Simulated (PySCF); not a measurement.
# The cost of calculations on RaF3

RaF3 has 4 atoms, and is taken here with a charge of −1 and with spin multiplicity 1. A run at the PBE0 level (82 basis functions) finished in 2.2 s in PySCF, on 2 threads of an Intel Xeon Platinum 8375C (Ice Lake), building on an earlier run. Every run below took under ten seconds.

Neighbour distances: Ra–F 2.42 Å. Single points with forces, computed with PySCF 2.14.0. Settings: Ra CRENBL with ECP78, F def2-SVP (82 functions); density fitting; started from an earlier run. Hardware for each run: 2 threads of an Intel Xeon Platinum 8375C (Ice Lake).
- r²SCAN: 3.1 s; energy −323.47707 hartree, HOMO–LUMO gap 3.69 eV
- CAM-B3LYP: 2.7 s; energy −323.49172 hartree, HOMO–LUMO gap 7.04 eV
- PBE0: 2.2 s; energy −323.30725 hartree, HOMO–LUMO gap 5.20 eV
- ωB97X: 2.7 s; energy −323.51951 hartree, HOMO–LUMO gap 8.65 eV

No ratio to r²SCAN is drawn for CAM-B3LYP, PBE0 or ωB97X, because of a start from an earlier run.

The PBE0 run was launched with `OMP_NUM_THREADS=2 python run.py`.

Times are wall-clock times, each measured once on a shared host, where other jobs can slow it. Results belong to these settings; their convergence is not shown here.
